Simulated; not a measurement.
# How long does PBE0 take for C50H24F6?

C50H24F6 has 80 atoms, and is taken here with a charge of +1 and with spin multiplicity 2. A run at the PBE0-D4/def2-SVP level (904 basis functions) needed 23 s, on one NVIDIA H100 GPU and 4 threads of an AMD EPYC 7R13 (Zen 3). Every run below took under a minute.

Neighbour distances: C–F 1.35 to 1.36 Å, C–C 1.23 to 1.51 Å, C–H 1.10 Å. Single points, computed with an electronic-structure code. Settings: def2-SVP (904 functions); unrestricted; no search from other starts; density fitting. Each run used one NVIDIA H100 GPU and 4 threads of an AMD EPYC 7R13 (Zen 3).
- PBE-D4 (started from an earlier run): 11 s; energy −2513.65761 hartree
- PBE0-D4: 23 s; energy −2513.74021 hartree

No ratio is drawn from the two times, since the runs differ in settings.

The PBE0-D4 run was launched with `dft run in.yaml --threads 4 --pin off --events-out ev --progress --plain --max-ram 41984MiB --backend cuda --devices 0, --max-vram 37GiB`.

Times are wall-clock times, each measured once on a shared host, where other jobs can slow it. Other jobs may have used the GPU too. The program was a development build of December 2026, and later builds may differ in speed. Results belong to these settings; their convergence is not shown here.
